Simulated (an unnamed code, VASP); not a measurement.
# The cost of calculations on GaAl3N4

The system is a crystal of composition GaAl3N4. A run at the HSE06 level (8 atoms, 6×4×4 k mesh) finished in 43 s in the unnamed code, on 4 threads of an AMD EPYC 9R45 (Zen 5).

Cell: 8 atoms, space group Amm2, edges of 3.114, 5.389 and 5.389 Å, angles of 70.6°, 90° and 90°, 10.66 Å³ per atom. Single points with forces, stress and bands on a path, run with the unnamed code. Settings: no spin polarisation. Each run used 4 threads of an AMD EPYC 9R45 (Zen 5).
- PBE (plane waves to 420 eV with PAW; 8×6×6 mesh; also fields on a grid): 2.4 s; gap 3.24 eV, pressure 5.0 GPa, largest force 0.091 eV/Å
- r²SCAN (plane waves to 500 eV with PAW; 8×6×6 mesh): 3.4 s; gap 3.79 eV, pressure 0.0 GPa, largest force 0.001 eV/Å
- HSE06 (plane waves to 420 eV with PAW; 6×4×4 mesh; also fields on a grid): 43 s; gap 4.40 eV, pressure −0.5 GPa, largest force 0.041 eV/Å
- PBE0 (plane waves to 420 eV with PAW; 6×4×4 mesh; also fields on a grid): 43 s; gap 5.13 eV, pressure −0.6 GPa, largest force 0.042 eV/Å

No ratio to PBE is drawn for r²SCAN, HSE06 or PBE0, since the runs differ in settings.

Starting cell: 8 atoms, space group Amm2, edges of 3.140, 5.435 and 5.435 Å, angles of 70.6°, 90° and 90°, 10.93 Å³ per atom. Relaxation of cell and atoms, computed with VASP 6.6.1. Settings: plane waves to 660 eV with PAW (Al, Ga_d, N); an 8×4×4 k mesh; no spin polarisation; r²SCAN. Result: relaxed volume 10.66 Å³/atom, gap 3.77 eV.

r²SCAN includes a first relaxation with PBE.

The HSE06 run was launched with `dft run input.yaml --threads 4 --pin off --max-ram 6451MiB --backend cpu --events-out ev --progress --plain --runs-dir out`.

Each time is the wall time of a single run on a shared host, where other jobs can slow it. The unnamed code was a development build of December 2026, and later builds may differ in speed. Gaps are read on the k mesh, which can miss the band edges. The results hold for the settings shown, and need not be converged.
